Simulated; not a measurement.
# What BLYP and B3LYP cost for AlSi2H3SCl2

AlSi2H3SCl2 (SMILES [AlH2][SiH]1S[Si]1(Cl)Cl) has 9 atoms, and is taken here as neutral and with spin multiplicity 1. A geometry optimisation at the B3LYP/def2-SVP level (123 basis functions) finished in 94 s, on 2 threads of an Intel Xeon Platinum 8175M (Skylake).

Neighbour distances at the start include: Si–Cl 2.11 to 2.13 Å, Si–S 2.06 to 2.15 Å, Si–Si 2.21 Å, Al–Si 2.38 Å. Geometry optimisations, run with an electronic-structure code. Settings: def2-SVP (123 functions).

| Method | Energy (hartree) | Dipole (D) | Wall time | Hardware | Notes |
| --- | --- | --- | --- | --- | --- |
| BLYP | −2141.22252 | 2.25 | 84 s | 2 threads, Arm Neoverse N1 | no search from other starts |
| B3LYP | −2141.35008 | 2.46 | 94 s | 2 threads, Intel Xeon Platinum 8175M (Skylake) |  |

No ratio is drawn from the two times, since the runs differ in hardware and settings.

The B3LYP run was launched with `dft run input.yaml --threads 2 --pin off --max-ram 3072MiB --backend cpu --events-out ev --progress --plain --runs-dir out`.

Times are wall-clock times, each measured once on a host shared with other jobs, which makes it rough. The program was a development build of December 2026, and later builds may differ in speed. Unless noted, its times include a search for a lower state from other starts. The results hold for the settings shown, and need not be converged.
